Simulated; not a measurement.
# The cost of calculations on YRu2

The system is a crystal of composition YRu2. A relaxation of cell and atoms at the r²SCAN level (6 atoms, 7×7×5 k mesh) finished in 97 s, on 2 threads of an Arm Neoverse V1, building on an earlier run.

Starting cell: 6 atoms, space group P6_3/mmc, edges of 4.574, 4.574 and 5.780 Å, angles of 90°, 90° and 60°, 17.46 Å³ per atom. Relaxation of cell and atoms, run with an electronic-structure code. Further output: DOS, Bader charges, populations and fields on a grid. Settings: plane waves to 500 eV with PAW; a 7×7×5 k mesh; no spin polarisation; started from an earlier run. r²SCAN took 97 s on 2 threads of an Arm Neoverse V1. Result: relaxed volume 17.27 Å³/atom, no gap.

Starting cell: 12 atoms, space group P6_3/mmc, edges of 5.231, 5.231 and 8.948 Å, angles of 90°, 90° and 120°, 17.67 Å³ per atom. Relaxation of cell and atoms, computed with an electronic-structure code. Settings: plane waves to 420 eV with PAW; a 12×12×4 k mesh; no spin polarisation. PBE-D3(BJ) took 5.2 min on 1 thread of an Arm Neoverse V2. Result: relaxed volume 17.36 Å³/atom, no gap.

The r²SCAN run was launched with `dft run input.yaml --threads 2 --pin off --max-ram 3584MiB --backend cpu --events-out ev --progress --plain --runs-dir out`.

Each time is the wall time of a single run on a host shared with other jobs, which makes it rough. The times of the program are those of a development build of December 2026. Results belong to these settings; their convergence is not shown here.
